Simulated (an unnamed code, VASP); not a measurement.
How long does r²SCAN take for Be3Rh4Ag?

The system is a crystal of composition Be3Rh4Ag. A run at the r²SCAN level (8 atoms, 8×8×8 k mesh) took 7.8 min in VASP, with 1 MPI rank on an Intel Xeon.

Starting cell: 8 atoms, space group Im-3m, edges of 4.956 Å, angles of 109.5°, 11.71 Å³ per atom. Relaxation of cell and atoms, computed with the unnamed code. Settings: plane waves to 420 eV with PAW; a 4×4×4 k mesh; no spin polarisation; PBE. Result: relaxed volume 12.43 Å³/atom, no gap.

Another cell: 8 atoms, space group Im-3m, edges of 5.048 Å, angles of 109.5°, 12.37 Å³ per atom. Single point, computed with VASP 6.6.1. Settings: plane waves to 660 eV with PAW (Ag, Be, Rh_pv); an 8×8×8 k mesh; no spin polarisation. r²SCAN took 7.8 min with 1 MPI rank on an Intel Xeon. Result: no gap, pressure −3.5 GPa.

The time of r²SCAN includes a first step with PBE, which took 2.4 min.

Each step of the r²SCAN run was launched with:
    mpirun -np 1 vasp_std > vasp.out

Times are wall-clock times, each measured once on a shared host, where other jobs can slow it. Results belong to these settings; their convergence is not shown here.
